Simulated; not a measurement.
# What HF and r²SCAN cost for BSiAsH4

BSiAsH4 (SMILES [BH2-]1[SiH]=[AsH+]1) has 7 atoms, and is taken here as neutral and with spin multiplicity 1. A run at the r²SCAN-D4/def2-SVP level (84 basis functions) took 5.1 s, on 1 thread of an AMD EPYC (Zen 3).

Neighbour distances include: Si–As 2.29 Å, B–As 2.21 Å, B–Si 1.93 Å, As–H 1.52 Å. Single points, run with an electronic-structure code. Each run used 1 thread of an AMD EPYC (Zen 3).

| Method | Basis | Energy (hartree) | HOMO–LUMO gap (eV) | Wall time | Notes |
| --- | --- | --- | --- | --- | --- |
| r²SCAN-D4 | def2-SVP (84 functions) | −2552.10487 | 2.07 | 5.1 s | no search from other starts |
| HF | STO-3G (36 functions) | −2521.48601 | – | 0.60 s |  |

No cost ratio is given, since the runs differ in settings.

The r²SCAN-D4/def2-SVP run was launched with `dft run input.yaml --threads 1 --pin off --max-ram 2610MiB --events-out events.jsonl --progress --plain --runs-dir runs`.

Each time is the wall time of a single run on a host shared with other jobs, which makes it rough. The times of the program are those of a development build of December 2026. Unless noted, its times include a search for a lower state from other starts. The results hold for the settings shown, and need not be converged.
